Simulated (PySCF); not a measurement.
C5H12N at 2 levels of theory: results, times and hardware

C5H12N (SMILES C=CC(C)[NH2+]C) has 18 atoms, and is taken here with a charge of +1 and with spin multiplicity 1. An NMR calculation at the PBE0/6-311G** level (180 basis functions) took 20 s in PySCF, on 1 thread of an Arm Neoverse V2.

Neighbour distances: C–N 1.48 to 1.52 Å, C–C 1.32 to 1.52 Å, N–H 1.03 Å, C–H 1.08 to 1.09 Å. NMR calculations, run with PySCF 2.14.0 (with in-house routines). Settings: density fitting. Each one ran with 1 thread of an Arm Neoverse V2.

Method  Basis                     Mean C shielding (ppm)  Mean H shielding (ppm)  HOMO–LUMO gap (eV)  Wall time
LDA     IGLO-II (204 functions)   101.3                   27.79                   5.58                22 s
PBE0    6-311G** (180 functions)  111.5                   28.18                   7.80                20 s

No cost ratio is given, since the runs differ in settings.

Times are wall-clock times, each measured once on a host shared with other jobs, which makes it rough. Results belong to these settings; their convergence is not shown here.
